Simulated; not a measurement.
# GaP: results and run times by method

The system is a periodic cell of composition GaP. A run at the HSE06 level (216 atoms, 1×1×1 shifted k mesh) needed 10 min, on one NVIDIA GB200 GPU and 8 threads of an Arm Neoverse V2.

Cell: 216 atoms, space group F-43m, edges of 16.315 Å, angles of 90°, 20.11 Å³ per atom. Single points with forces, populations and analysis of states, computed with an electronic-structure code. Settings: no spin polarisation. Each one ran with one NVIDIA GB200 GPU and 8 threads of an Arm Neoverse V2.

| Method | Basis | k mesh | Gap (eV) | Wall time | Notes |
| --- | --- | --- | --- | --- | --- |
| PBEsol | PAW, 420 eV | 1×1×1 shifted | 1.75 | 1.8 min | symmetry off; also stress |
| r²SCAN | PAW, 500 eV | 1×1×1 | 1.89 | 16 s |  |
| HSE06 | PAW, 420 eV | 1×1×1 shifted | 2.56 | 10 min | symmetry off |

No ratio to PBEsol is drawn for r²SCAN or HSE06, since the runs differ in settings. The gap is 0.81 eV wider with HSE06 than with PBEsol.

The HSE06 run was launched with `dft run in.yaml --threads 8 --pin off --max-ram 118750MiB --runs-dir r --events-out ev --progress --plain --backend cuda --devices 0, --max-vram 170GiB`.

Times are wall-clock times, each measured once on a host shared with other jobs, which makes it rough. Other jobs may have used the GPU too. The times of the program are those of a development build of December 2026. Gaps are read on the k mesh, which can miss the band edges. The results hold for the settings shown, and need not be converged.
